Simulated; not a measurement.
# Timings for CH5NO2S: PBE, CCSD(T) and more

CH5NO2S has 10 atoms, and is taken here as neutral and with spin multiplicity 1. A run at the CCSD(T)/def2-TZVPP level (236 basis functions) finished in 2.0 min, on 4 threads of a virtual AMD Turin.

Neighbour distances include: C–S 1.76 Å, C–O 1.32 Å, C–N 1.27 Å, S–H 1.34 Å. No bond of normal length joins H2O and CH3NOS, which come within 1.69 Å. The geometry need not be a minimum. Single points, run with an electronic-structure code. Hardware for each run: 4 threads of a virtual AMD Turin.

| Method | Basis | Energy (hartree) | Correlation energy (hartree) | HOMO–LUMO gap (eV) | Wall time | Notes |
| --- | --- | --- | --- | --- | --- | --- |
| LDA | def2-TZVPP (236 functions) | −641.39471 | – | – | 1.4 s |  |
| PBE-D4 | def2-TZVPP (236 functions) | −644.21136 | – | – | 2.1 s |  |
| B97M-V | def2-TZVPP (236 functions) | −644.48226 | – | – | 5.0 s |  |
| r²SCAN-D4 | def2-TZVPP (236 functions) | −644.49182 | – | – | 3.4 s |  |
| HF | STO-3G (34 functions) | −634.84604 | – | – | 0.25 s |  |
| B3LYP-D4 | def2-TZVPP (236 functions) | −644.67381 | – | – | 2.5 s |  |
| PBE0-D4 | def2-TZVPP (236 functions) | −644.23975 | – | 7.52 | 3.2 s |  |
| ωB97M-V | def2-TZVPP (236 functions) | −644.53652 | – | – | 6.5 s |  |
| PBE-QIDH | def2-TZVPP (236 functions) | −644.11190 | – | – | 4.3 s | 9 frozen orbitals |
| MP2 | def2-QZVPP (448 functions) | −643.75635 | −1.12782 | – | 22 s | 9 frozen orbitals |
| RPA@PBE | def2-TZVPP (236 functions) | −644.18074 | −1.63848 | – | 5.5 s | 9 frozen orbitals |
| CCSD(T) | def2-TZVPP (236 functions) | −643.72429 | −1.11827 | – | 2.0 min | 9 frozen orbitals |

With matching settings and hardware, PBE-QIDH/def2-TZVPP took about 2.1 times as long as PBE-D4/def2-TZVPP, RPA@PBE/def2-TZVPP about 2.7 times and CCSD(T)/def2-TZVPP about 57 times. No ratio to PBE-D4/def2-TZVPP is drawn for MP2/def2-QZVPP, since the runs differ in settings.

The CCSD(T)/def2-TZVPP run was launched with `dft run in.yaml --threads 4 --pin off --events-out ev --progress --plain --max-ram 9574MiB`.

Times are wall-clock times, each measured once on a host shared with other jobs, which makes it rough. The program was a development build of December 2026, and later builds may differ in speed. Unless noted, its times include a search for a lower state from other starts. Results belong to these settings; their convergence is not shown here.
